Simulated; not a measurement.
# The cost of calculations on AlBH2OF2

AlBH2OF2 has 7 atoms, and is taken here with a charge of +1 and with spin multiplicity 2. A run at the CCSD(T)/def2-SVP level (84 basis functions) took 26 s, on 1 thread of an Arm Neoverse V1. Every run below took under a minute.

Neighbour distances include: Al–F 1.65 Å, Al–B 2.43 Å, B–F 1.28 Å, B–O 1.30 Å. Single points, computed with an electronic-structure code. Settings: def2-SVP (84 functions); unrestricted. Hardware for each run: 1 thread of an Arm Neoverse V1.

| Method | Energy (hartree) | Correlation energy (hartree) | Wall time | Notes |
| --- | --- | --- | --- | --- |
| PBE | −542.46295 | – | 2.8 s |  |
| SVWN5 | −539.77543 | – | 1.5 s |  |
| r²SCAN | −542.74263 | – | 8.7 s |  |
| HF | −541.04117 | – | 1.1 s |  |
| B3LYP | −542.92797 | – | 4.5 s |  |
| PBE0-D4 | −542.48658 | – | 4.5 s |  |
| ωB97M-V | −542.80043 | – | 21 s |  |
| B2PLYP | −542.54892 | – | 6.6 s | 9 frozen orbitals |
| MP2 | −541.72025 | −0.67908 | 1.3 s | 9 frozen orbitals |
| RPA@PBE | −542.02823 | −1.04522 | 5.1 s | 9 frozen orbitals |
| CCSD(T) | −541.75455 | −0.71338 | 26 s | 9 frozen orbitals |

No ratio to PBE is drawn for the higher levels, because of different settings or searches for a lower state. MP2 gives 95 % of the correlation energy of CCSD(T).

The CCSD(T) run was launched with `dft run job.yaml --threads 1 --pin off --max-ram 3480MiB --events-out events.jsonl --progress --plain --runs-dir runs`.

Times are wall-clock times, each measured once on a host shared with other jobs, which makes it rough. The times of the program are those of a development build of December 2026. Unless noted, its times include a search for a lower state from other starts. Results belong to these settings; their convergence is not shown here.
